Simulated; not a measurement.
# What r²SCAN and CCSD(T) cost for C4H4F3N3

C4H4F3N3 (SMILES Nc1c[nH]nc1C(F)(F)F) has 14 atoms, and is taken here as neutral and with spin multiplicity 1. A run at the CCSD(T)/def2-SVP level (160 basis functions) took 4.3 min, on 2 threads of an Intel Xeon at 2.5 GHz (Skylake/Cascade Lake). Every run below took under five minutes.

Neighbour distances include: C–F 1.33 to 1.36 Å, N–N 1.32 Å, C–N 1.33 to 1.39 Å, C–C 1.39 to 1.49 Å. Single points, computed with an electronic-structure code. Each run used 2 threads of an Intel Xeon at 2.5 GHz (Skylake/Cascade Lake).

| Method | Basis | Energy (hartree) | Correlation energy (hartree) | Wall time | Notes |
| --- | --- | --- | --- | --- | --- |
| MP2 | def2-TZVPP (366 functions) | −617.67658 | −1.98576 | 72 s | 10 frozen orbitals |
| CCSD(T) | def2-SVP (160 functions) | −616.60509 | −1.64755 | 4.3 min | 10 frozen orbitals |

No ratio is drawn from the two times, since the runs differ in settings.

Another geometry was used too. Neighbour distances include: C–F 1.33 to 1.35 Å, N–N 1.31 Å, C–N 1.33 to 1.37 Å, C–C 1.39 to 1.48 Å. Single point, run with an electronic-structure code. Settings: def2-SVP (160 functions); no search from other starts. r²SCAN-D4 took 6.6 s on 2 threads of an Intel Xeon at 2.5 GHz (Skylake/Cascade Lake). Result: energy −617.84891 hartree, HOMO–LUMO gap 4.50 eV.

The CCSD(T)/def2-SVP run was launched with `dft run input.yaml --threads 2 --pin off --max-ram 5220MiB --events-out events.jsonl --progress --plain --runs-dir runs`.

Times are wall-clock times, each measured once on a host shared with other jobs, which makes it rough. The times of the program are those of a development build of December 2026. Unless noted, its times include a search for a lower state from other starts. Results belong to these settings; their convergence is not shown here.
